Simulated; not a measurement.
How long does r²SCAN take for InAlSiH3O?

InAlSiH3O has 7 atoms, and is taken here as neutral and with spin multiplicity 2. A run at the r²SCAN-D4/def2-SVP level (91 basis functions) took 4.8 s, on 2 threads of an Arm Neoverse V2.

Neighbour distances include: In–Al 3.28 Å, In–O 2.19 Å, Al–Si 2.48 Å, Si–O 1.57 Å. Single points, run with an electronic-structure code. Settings: unrestricted. Each run used 2 threads of an Arm Neoverse V2.

Method     Basis                    Energy (hartree)  Wall time  Notes
r²SCAN-D4  def2-SVP (91 functions)  −798.84278        4.8 s      no search from other starts; core potential
HF         STO-3G (53 functions)    −6282.99704       2.4 s

No cost ratio is given, since the runs differ in settings.

The r²SCAN-D4/def2-SVP run was launched with:
    dft run input.yaml --threads 2 --pin off --max-ram 4350MiB --events-out events.jsonl --progress --plain --runs-dir runs

Times are wall-clock times, each measured once on a host shared with other jobs, which makes it rough. The times of the program are those of a development build of December 2026. Unless noted, its times include a search for a lower state from other starts. The results hold for the settings shown, and need not be converged.
